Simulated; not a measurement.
# What BLYP and CCSD(T) cost for C4H6CuN

C4H6CuN has 12 atoms, and is taken here as neutral and with spin multiplicity 1. A run at the CCSD(T)/def2-SVP level (131 basis functions) took 23 s, on 4 threads of an Arm Neoverse V1, building on an earlier run. Every run below took under a minute.

Neighbour distances include: Cu–N 1.83 Å, Cu–C 1.88 Å, C–N 1.16 Å, C–C 1.35 to 1.45 Å. Single points, run with an electronic-structure code. Settings: no search from other starts. Hardware for each run: 4 threads of an Arm Neoverse V1.

| Method | Basis | Energy (hartree) | Correlation energy (hartree) | HOMO–LUMO gap (eV) | Wall time | Notes |
| --- | --- | --- | --- | --- | --- | --- |
| BLYP-D4 | def2-TZVP (236 functions) | −1851.40998 | – | 2.97 | 3.3 s | started from an earlier run |
| revPBE-D4 | def2-TZVP (236 functions) | −1851.24091 | – | 2.94 | 3.1 s | started from an earlier run |
| r²SCAN-D4 | def2-TZVP (236 functions) | −1851.23048 | – | 3.19 | 7.0 s | started from an earlier run |
| HF | STO-3G (49 functions) | −1827.01609 | – | 6.18 | 0.65 s |  |
| PBE0-D4 | def2-TZVP (236 functions) | −1850.86148 | – | 4.86 | 5.5 s | started from an earlier run |
| ωB97X-V | def2-TZVP (236 functions) | −1851.13072 | – | 9.36 | 12 s | started from an earlier run |
| MP2 | def2-TZVP (236 functions) | −1849.67703 | −1.30301 | – | 4.6 s | 14 frozen orbitals; started from an earlier run |
| CCSD(T) | def2-SVP (131 functions) | −1848.99017 | −1.08076 | – | 23 s | 14 frozen orbitals; started from an earlier run |

No ratio to BLYP-D4/def2-TZVP is drawn for the higher levels, because of different settings or a start from an earlier run.

The CCSD(T)/def2-SVP run was launched with `dft run in.yaml --threads 4 --pin off --events-out ev --progress --plain --max-ram 4787MiB`.

Times are wall-clock times, each measured once on a host shared with other jobs, which makes it rough. The times of the program are those of a development build of December 2026. The results hold for the settings shown, and need not be converged.
